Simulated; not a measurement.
# B8H13 at 6 levels of theory: results, times and hardware

B8H13 has 21 atoms, and is taken here with a charge of −1 and with spin multiplicity 1. A run at the RPA@PBE/def2-SVPD level (264 basis functions) took 16 s, on 4 threads of an Arm Neoverse V1, building on an earlier run.

Neighbour distances: B–B 1.67 to 1.80 Å, B–H 1.20 to 1.41 Å. Single points, run with an electronic-structure code. Settings: no search from other starts. Hardware for each run: 4 threads of an Arm Neoverse V1.

| Method | Basis | Energy (hartree) | Correlation energy (hartree) | HOMO–LUMO gap (eV) | Wall time | Notes |
| --- | --- | --- | --- | --- | --- | --- |
| PBE-D4 | def2-TZVPD (413 functions) | −206.42584 | – | 4.15 | 12 s | started from an earlier run; also forces |
| r²SCAN-D4 | def2-TZVPD (413 functions) | −206.62878 | – | 4.57 | 17 s | started from an earlier run |
| HF | STO-3G (53 functions) | −202.37967 | – | 13.58 | 0.30 s |  |
| PBE0-D4 | def2-TZVPD (413 functions) | −206.48988 | – | 5.79 | 21 s | started from an earlier run |
| MP2 | def2-SVPD (264 functions) | −205.72524 | −0.87612 | – | 9.0 s | 8 frozen orbitals; started from an earlier run |
| RPA@PBE | def2-SVPD (264 functions) | −206.31608 | −1.52422 | – | 16 s | 8 frozen orbitals; started from an earlier run |

No ratio to PBE-D4/def2-TZVPD is drawn for the higher levels, since the runs differ in settings.

The RPA@PBE/def2-SVPD run was launched with `dft run in.yaml --threads 4 --pin off --events-out ev --progress --plain --max-ram 4787MiB`.

Times are wall-clock times, each measured once on a shared host, where other jobs can slow it. The times of the program are those of a development build of December 2026. The results hold for the settings shown, and need not be converged.
